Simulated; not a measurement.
# Timings for B2SiH4: HF and r²SCAN

B2SiH4 (SMILES B[Si]B) has 7 atoms, and is taken here as neutral and with spin multiplicity 3, which need not be its ground state. A run at the r²SCAN-D4/def2-SVP level (66 basis functions) took 1.4 s, on 2 threads of an Arm Neoverse V1.

Neighbour distances: B–Si 1.88 Å, B–H 1.18 Å. Single points, run with an electronic-structure code. Settings: unrestricted. Hardware for each run: 2 threads of an Arm Neoverse V1.
- r²SCAN-D4 (def2-SVP, 66 functions; no search from other starts): 1.4 s; energy −341.26364 hartree
- HF (STO-3G, 23 functions): 0.10 s; energy −336.52789 hartree

No cost ratio is given, since the runs differ in settings.

The r²SCAN-D4/def2-SVP run was launched with `dft run input.yaml --threads 2 --pin off --max-ram 4350MiB --events-out events.jsonl --progress --plain --runs-dir runs`.

Each time is the wall time of a single run on a shared host, where other jobs can slow it. The program was a development build of December 2026, and later builds may differ in speed. Unless noted, its times include a search for a lower state from other starts. Results belong to these settings; their convergence is not shown here.
